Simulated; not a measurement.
# How long does HSE06 take for BC215?

The system is a supercell of composition BC215 with a charge of −1 per cell. A run at the HSE06 level (216 atoms, 1×1×1 shifted k mesh) took 1.8 min, on one NVIDIA H100 GPU and 4 threads of an AMD EPYC 7R13 (Zen 3). Every run below took under five minutes.

Cell: 216 atoms, edges of 10.661 Å, angles of 90°, 5.61 Å³ per atom. Single point with forces, populations, fields on a grid and analysis of states, run with an electronic-structure code. Settings: plane waves to 420 eV with PAW; a 1×1×1 shifted k mesh; no spin polarisation; symmetry off. HSE06 took 1.8 min on one NVIDIA H100 GPU and 4 threads of an AMD EPYC 7R13 (Zen 3). Result: gap 6.02 eV, largest force 0.027 eV/Å.

Starting cell: 216 atoms, edges of 10.661 Å, angles of 90°, 5.61 Å³ per atom. Its atoms' positions may differ from those above. Relaxation of the atoms, run with an electronic-structure code. Further output: populations. Settings: plane waves to 420 eV with PAW; a 1×1×1 shifted k mesh; no spin polarisation; symmetry off. PBEsol took 11 s on one NVIDIA H100 GPU and 4 threads of an AMD EPYC 7R13 (Zen 3). Result: gap 4.68 eV.

The HSE06 run was launched with `dft run in.yaml --threads 4 --pin off --max-ram 42750MiB --runs-dir r --events-out ev --progress --plain --backend cuda --devices 0, --max-vram 37GiB`.

Times are wall-clock times, each measured once on a shared host, where other jobs can slow it. Other jobs may have used the GPU too. The program was a development build of December 2026, and later builds may differ in speed. Gaps lie between the cell's highest filled and lowest empty level on the k mesh. Results belong to these settings; their convergence is not shown here.
